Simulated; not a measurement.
# The cost of calculations on Hf32GeO63

The system is a supercell of composition Hf32GeO63. A run at the HSE06 level (96 atoms, 1×1×1 shifted k mesh) finished in 53 s, on one NVIDIA GB200 GPU and 8 threads of an Arm Neoverse V2. Every run below took under a minute.

Cell: 96 atoms, edges of 10.192, 10.353 and 10.541 Å, angles of 90°, 99.6° and 90°, 11.42 Å³ per atom. Single points with forces, populations and analysis of states, run with an electronic-structure code. Settings: a 1×1×1 shifted k mesh; no spin polarisation; symmetry off. Hardware for each run: one NVIDIA GB200 GPU and 8 threads of an Arm Neoverse V2.

| Method | Basis | Gap (eV) | Largest force (eV/Å) | Wall time |
| --- | --- | --- | --- | --- |
| r²SCAN | PAW, 500 eV | 1.73 | 0.233 | 5.5 s |
| HSE06 | PAW, 420 eV | 2.38 | 0.206 | 53 s |

No cost ratio is given, since the runs differ in settings.

The HSE06 run was launched with `dft run in.yaml --threads 8 --pin off --max-ram 118750MiB --runs-dir r --events-out ev --progress --plain --backend cuda --devices 0, --max-vram 170GiB`.

Times are wall-clock times, each measured once on a shared host, where other jobs can slow it. Other jobs may have used the GPU too. The program was a development build of December 2026, and later builds may differ in speed. Gaps lie between the cell's highest filled and lowest empty level on the k mesh. Results belong to these settings; their convergence is not shown here.
